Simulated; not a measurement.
# The cost of calculations on C2BrF3

C2BrF3 (SMILES FC(F)=C(F)Br) has 6 atoms, and is taken here as neutral and with spin multiplicity 3, which need not be its ground state. A run at the PBE-QIDH/def2-SVP level (102 basis functions) took 7.5 s, on 4 threads of an Intel Xeon at 2.6 GHz. Every run below took under a minute.

Neighbour distances: C–Br 1.85 Å, C–F 1.31 to 1.32 Å, C–C 1.32 Å. Single points, computed with an electronic-structure code. Each one ran with 4 threads of an Intel Xeon at 2.6 GHz.

| Method | Basis | Energy (hartree) | Wall time | Notes |
| --- | --- | --- | --- | --- |
| ωB97X | aug-cc-pVDZ (151 functions) | −2949.62078 | 21 s | restricted open-shell |
| PBE-QIDH | def2-SVP (102 functions) | −2947.92498 | 7.5 s | 14 frozen orbitals; unrestricted; also forces |

No ratio is drawn from the two times, since the runs differ in settings.

The PBE-QIDH/def2-SVP run was launched with `dft run in.yaml --threads 4 --pin off --events-out ev --progress --plain --max-ram 10444MiB`.

Each time is the wall time of a single run on a shared host, where other jobs can slow it. The program was a development build of December 2026, and later builds may differ in speed. Unless noted, its times include a search for a lower state from other starts. Results belong to these settings; their convergence is not shown here.
